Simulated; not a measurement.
# What PBE and PBE0 cost for Cu4Te2

Cu4Te2 has 6 atoms, and is taken here as neutral and with spin multiplicity 3, which need not be its ground state. A run at the PBE0-D4/def2-SVP level (176 basis functions) needed 20 s, on 4 threads of an Arm Neoverse V1. Every run below took under a minute.

Neighbour distances: Cu–Te 2.63 Å, Cu–Cu 2.42 Å. Single points, run with an electronic-structure code. Settings: def2-SVP (176 functions); unrestricted; no search from other starts; core potential. Each run used 4 threads of an Arm Neoverse V1.

| Method | Energy (hartree) | Wall time | Notes |
| --- | --- | --- | --- |
| PBE-D4 | −7096.38835 | 8.5 s | started from an earlier run |
| PBE0-D4 | −7096.41510 | 20 s |  |

No ratio is drawn from the two times, since the runs differ in settings.

The PBE0-D4 run was launched with `dft run in.yaml --threads 4 --pin off --events-out ev --progress --plain --max-ram 4787MiB`.

Each time is the wall time of a single run on a host shared with other jobs, which makes it rough. The program was a development build of December 2026, and later builds may differ in speed. The results hold for the settings shown, and need not be converged.
